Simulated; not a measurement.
How long does PBE0 take for In2N?

In2N has 3 atoms, and is taken here with a charge of −1 and with spin multiplicity 3, which need not be its ground state. A run at the PBE0-D4/def2-TZVPD level (149 basis functions) finished in 12 s, on 4 threads of an Arm Neoverse V2. Every run below took under a minute.

Neighbour distances: In–N 1.99 Å. Single points, run with an electronic-structure code. Settings: def2-TZVPD (149 functions); unrestricted; no search from other starts; core potential. Each one ran with 4 threads of an Arm Neoverse V2.

Method     Energy (hartree)  Wall time  Notes
PBE-D4     −434.98506        7.0 s      started from an earlier run
r²SCAN-D4  −435.14052        20 s       started from an earlier run
PBE0-D4    −434.95765        12 s

No ratio to PBE-D4 is drawn for r²SCAN-D4 or PBE0-D4, because of different settings or a start from an earlier run. The highest filled level lies above zero in at least one run, where the extra charge is then held only by the finite basis.

The PBE0-D4 run was launched with:
    dft run in.yaml --threads 4 --pin off --events-out ev --progress --plain --max-ram 3916MiB

Each time is the wall time of a single run on a host shared with other jobs, which makes it rough. The program was a development build of December 2026, and later builds may differ in speed. The results hold for the settings shown, and need not be converged.
